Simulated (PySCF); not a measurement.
What ωB97X-D and PBE0 cost for BSi3H7O3

BSi3H7O3 (SMILES B[SiH]1O[SiH2]O[SiH2]O1) has 14 atoms, and is taken here as neutral and with spin multiplicity 1. An NMR calculation at the PBE0/pcSseg-1 level (175 basis functions) needed 22 s in PySCF, on 1 thread of an Arm Neoverse V1. Every run below took under a minute.

Neighbour distances: Si–O 1.66 to 1.68 Å, B–Si 2.01 Å, Si–H 1.49 Å, B–H 1.21 Å. NMR calculations, run with PySCF 2.14.0 (with in-house routines). Settings: pcSseg-1 (175 functions); density fitting. Each one ran with 1 thread of an Arm Neoverse V1.

Method   Mean H shielding (ppm)  HOMO–LUMO gap (eV)  Wall time  Notes
PBE0     24.69                   5.25                22 s       also field gradients
ωB97X-D  25.02                   9.07                27 s

No cost ratio is given, since the runs differ in settings.

Times are wall-clock times, each measured once on a host shared with other jobs, which makes it rough. Results belong to these settings; their convergence is not shown here.
